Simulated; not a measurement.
# C4H9BOSi at 2 levels of theory: results, times and hardware

C4H9BOSi (SMILES B[SiH2]C(O)=C=CC) has 16 atoms, and is taken here as neutral and with spin multiplicity 1. A geometry optimisation at the PBE0-D4/6-31G level (85 basis functions) needed 3.8 min, on 1 thread of an Arm Neoverse V2. Every run below took under five minutes.

Neighbour distances at the start include: Si–C 1.87 Å, B–Si 1.95 Å, C–O 1.40 Å, C–C 1.27 to 1.50 Å. Geometry optimisation, run with an electronic-structure code. Settings: 6-31G (85 functions). PBE0-D4 took 3.8 min on 1 thread of an Arm Neoverse V2. Result: energy −546.75603 hartree, dipole 2.09 D.

Neighbour distances at the start include: Si–C 1.87 Å, B–Si 1.95 Å, C–O 1.40 Å, C–C 1.27 to 1.50 Å. Geometry optimisation, run with an electronic-structure code. Settings: 6-31G (85 functions); unrestricted. PBE-D4 took 2.8 min on 2 threads of an AMD EPYC 7B13 (Zen 3). Result: energy −546.73149 hartree, dipole 3.37 D.

The PBE0-D4 run was launched with `dft run input.yaml --threads 1 --pin off --max-ram 2048MiB --backend cpu --events-out ev --progress --plain --runs-dir out`.

Times are wall-clock times, each measured once on a shared host, where other jobs can slow it. The program was a development build of December 2026, and later builds may differ in speed. Unless noted, its times include a search for a lower state from other starts. Results belong to these settings; their convergence is not shown here.
